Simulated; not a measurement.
# The cost of calculations on C4H11B7

C4H11B7 has 22 atoms, and is taken here as neutral and with spin multiplicity 3, which need not be its ground state. A run at the PBE0-D4/def2-TZVP level (407 basis functions) finished in 2.1 min, on 4 threads of an Intel Xeon at 2.8 GHz. Every run below took under five minutes.

Neighbour distances include: C–C 1.51 to 1.53 Å, B–C 1.63 to 1.73 Å, B–B 1.76 to 1.80 Å, C–H 1.10 Å. Single points, run with an electronic-structure code. Settings: def2-TZVP (407 functions); unrestricted; no search from other starts. Each run used 4 threads of an Intel Xeon at 2.8 GHz.

| Method | Energy (hartree) | Wall time | Notes |
| --- | --- | --- | --- |
| PBE-D4 | −332.52819 | 32 s | started from an earlier run |
| r²SCAN-D4 | −332.79867 | 54 s | started from an earlier run |
| PBE0-D4 | −332.59473 | 2.1 min |  |

No ratio to PBE-D4 is drawn for r²SCAN-D4 or PBE0-D4, because of different settings or a start from an earlier run.

The PBE0-D4 run was launched with `dft run in.yaml --threads 4 --pin off --events-out ev --progress --plain --max-ram 6963MiB`.

Times are wall-clock times, each measured once on a shared host, where other jobs can slow it. The times of the program are those of a development build of December 2026. The results hold for the settings shown, and need not be converged.
